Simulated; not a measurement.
# How long does CAM-B3LYP take for C2H2ClGaO2?

C2H2ClGaO2 (SMILES C#C[O][Ga]([OH])[Cl]) has 8 atoms, and is taken here as neutral and with spin multiplicity 3, which need not be its ground state. A run at the CAM-B3LYP/def2-mTZVPP level (159 basis functions) finished in 25 s, on 4 threads of an Arm Neoverse V2. Every run below took under a minute.

Neighbour distances include: Ga–Cl 2.10 Å, Ga–O 1.76 to 1.81 Å, C–O 1.29 Å, C–C 1.20 Å. Single point with forces, computed with an electronic-structure code. Settings: def2-mTZVPP (159 functions); unrestricted; no search from other starts. CAM-B3LYP took 25 s on 4 threads of an Arm Neoverse V2. Result: energy −2612.90923 hartree, dipole 7.86 D.

Another geometry was used too. Neighbour distances include: Ga–Cl 2.20 Å, Ga–O 1.85 to 1.90 Å, C–O 1.35 Å, C–C 1.26 Å. The geometry need not be a minimum. Single point, run with an electronic-structure code. Settings: def2-mTZVPP (159 functions); unrestricted; no search from other starts. r²SCANh took 9.5 s on 4 threads of an Arm Neoverse V2. Result: energy −2612.69745 hartree.

The CAM-B3LYP run was launched with `dft run in.yaml --threads 4 --pin off --events-out ev --progress --plain --max-ram 10444MiB`.

Times are wall-clock times, each measured once on a host shared with other jobs, which makes it rough. The times of the program are those of a development build of December 2026. The results hold for the settings shown, and need not be converged.
